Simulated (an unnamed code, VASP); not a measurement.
# Timings for LaYF6: r²SCAN

The system is a crystal of composition LaYF6. A relaxation of cell and atoms at the r²SCAN+rVV10 level (8 atoms, 6×6×6 k mesh) took 36 s in the unnamed code, on 4 threads of an Intel Xeon Platinum 8375C (Ice Lake).

Starting cell: 8 atoms, space group R-3, edges of 4.621 Å, angles of 94.2°, 12.23 Å³ per atom. Relaxation of cell and atoms, run with the unnamed code. Further output: fields on a grid. Settings: plane waves to 500 eV with PAW; a 6×6×6 k mesh; no spin polarisation. r²SCAN+rVV10 took 36 s on 4 threads of an Intel Xeon Platinum 8375C (Ice Lake). Result: relaxed volume 12.16 Å³/atom, gap 6.06 eV.

The cell is the same as at the start above. Single point with forces and stress, computed with VASP 6.6.1. Settings: plane waves to 600 eV with PAW (F, La, Y_sv); a 4×4×4 k mesh; no spin polarisation; PBEsol. Result: gap 5.38 eV, pressure −0.4 GPa, largest force 0.021 eV/Å.

The r²SCAN+rVV10 run was launched with `dft run input.yaml --threads 4 --pin off --max-ram 4608MiB --backend cpu --events-out ev --progress --plain --runs-dir out`.

Times are wall-clock times, each measured once on a host shared with other jobs, which makes it rough. The times of the unnamed code are those of a development build of December 2026. Gaps are read on the k mesh, which can miss the band edges. The results hold for the settings shown, and need not be converged.
